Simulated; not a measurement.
# The cost of calculations on C5H13N

C5H13N (SMILES CCN(C)CC) has 19 atoms, and is taken here as neutral and with spin multiplicity 1. A geometry optimisation at the B3LYP-D4/def2-TZVP level (264 basis functions) finished in 33 s, on 4 threads of an Intel Xeon Platinum 8375C (Ice Lake). Every run below took under a minute.

Neighbour distances at the start: C–N 1.45 to 1.46 Å, C–C 1.53 to 1.54 Å, C–H 1.11 to 1.13 Å. Geometry optimisations, computed with an electronic-structure code.

| Method | Basis | Energy (hartree) | Dipole (D) | Wall time | Hardware |
| --- | --- | --- | --- | --- | --- |
| PBE-D4 | def2-SVP (149 functions) | −252.56950 | 0.42 | 23 s | 4 threads, Arm Neoverse N1 |
| r²SCAN-D4 | def2-TZVP (264 functions) | −253.02987 | 0.55 | 40 s | 4 threads, Intel Xeon Platinum 8375C (Ice Lake) |
| HF | 6-31G* (116 functions) | −251.33735 | 0.68 | 18 s | 4 threads, Arm Neoverse N1 |
| B3LYP-D4 | def2-TZVP (264 functions) | −253.22188 | 0.55 | 33 s | 4 threads, Intel Xeon Platinum 8375C (Ice Lake) |
| PBE0-D4 | def2-TZVP (264 functions) | −252.88711 | 0.55 | 36 s | 4 threads, Arm Neoverse V2 |

No ratio to PBE-D4/def2-SVP is drawn for r²SCAN-D4/def2-TZVP, B3LYP-D4/def2-TZVP or PBE0-D4/def2-TZVP, since the runs differ in hardware and settings.

The B3LYP-D4/def2-TZVP run was launched with `dft run input.yaml --threads 4 --pin off --max-ram 10240MiB --backend cpu --events-out ev --progress --plain --runs-dir out`.

Times are wall-clock times, each measured once on a host shared with other jobs, which makes it rough. The program was a development build of December 2026, and later builds may differ in speed. Unless noted, its times include a search for a lower state from other starts. Results belong to these settings; their convergence is not shown here.
